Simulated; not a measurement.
# AlN2H3S at 2 levels of theory: results, times and hardware

AlN2H3S has 7 atoms, and is taken here as neutral and with spin multiplicity 1. A run at the r²SCAN-D4/def2-SVP level (79 basis functions) needed 1.1 s, on 2 threads of an Arm Neoverse V2. Every run below took under ten seconds.

Neighbour distances include: Al–S 2.44 Å, N–S 1.67 Å, Al–N 1.90 to 2.35 Å, N–N 1.23 Å. Single points, computed with an electronic-structure code. Hardware for each run: 2 threads of an Arm Neoverse V2.
- r²SCAN-D4 (def2-SVP, 79 functions; no search from other starts): 1.1 s; energy −751.48506 hartree
- HF (STO-3G, 31 functions): 0.08 s; energy −741.37221 hartree

No cost ratio is given, since the runs differ in settings.

The r²SCAN-D4/def2-SVP run was launched with `dft run input.yaml --threads 2 --pin off --max-ram 4350MiB --events-out events.jsonl --progress --plain --runs-dir runs`.

Times are wall-clock times, each measured once on a host shared with other jobs, which makes it rough. The times of the program are those of a development build of December 2026. Unless noted, its times include a search for a lower state from other starts. The results hold for the settings shown, and need not be converged.
